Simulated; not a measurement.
What LDA and CCSD(T) cost for C2H5NO

C2H5NO (SMILES C=C(N)O) has 9 atoms, and is taken here as neutral and with spin multiplicity 1. A run at the CCSD(T)/def2-TZVPP level (194 basis functions) needed 1.9 min, on 2 threads of an Arm Neoverse N1.

Neighbour distances include: C–O 1.36 Å, C–N 1.38 Å, C–C 1.34 Å, O–H 0.96 Å. Single points, computed with an electronic-structure code. Hardware for each run: 2 threads of an Arm Neoverse N1.

Method        Basis                       Energy (hartree)  Correlation energy (hartree)  HOMO–LUMO gap (eV)  Dipole (D)  Wall time  Notes
LDA           def2-TZVPP (194 functions)  −207.55237        –                             4.72                –           1.9 s
revPBE-D4     def2-TZVPP (194 functions)  −209.22286        –                             4.67                –           3.3 s
B97M-V        def2-TZVPP (194 functions)  −209.23599        –                             5.17                –           14 s
r²SCAN-D4     def2-TZVPP (194 functions)  −209.15388        –                             5.58                1.07        7.5 s      also forces
CAM-B3LYP-D4  def2-TZVPP (194 functions)  −209.18050        –                             8.85                –           4.7 s
HSE06-D4      def2-TZVPP (194 functions)  −209.02212        –                             5.97                –           4.5 s
PBE0-D4       def2-TZVPP (194 functions)  −209.03316        –                             6.74                –           4.2 s
PBE-QIDH      def2-TZVPP (194 functions)  −208.99646        –                             –                   –           7.5 s      4 frozen orbitals
MP2           def2-QZVPP (378 functions)  −208.86946        −0.83149                      –                   –           30 s       4 frozen orbitals
RPA@PBE       def2-TZVPP (194 functions)  −209.21360        −1.22698                      –                   –           8.0 s      4 frozen orbitals
CCSD(T)       def2-TZVPP (194 functions)  −208.85861        −0.83050                      –                   –           1.9 min    4 frozen orbitals

At the same numerical settings on the same kind of machine, PBE-QIDH/def2-TZVPP took about 4.1 times as long as LDA/def2-TZVPP, RPA@PBE/def2-TZVPP about 4.3 times and CCSD(T)/def2-TZVPP about 60 times. No ratio to LDA/def2-TZVPP is drawn for r²SCAN-D4/def2-TZVPP or MP2/def2-QZVPP, since the runs differ in settings.

The CCSD(T)/def2-TZVPP run was launched with:
    dft run in.yaml --threads 2 --pin off --events-out ev --progress --plain --max-ram 4352MiB

Times are wall-clock times, each measured once on a shared host, where other jobs can slow it. The program was a development build of December 2026, and later builds may differ in speed. Unless noted, its times include a search for a lower state from other starts. The results hold for the settings shown, and need not be converged.
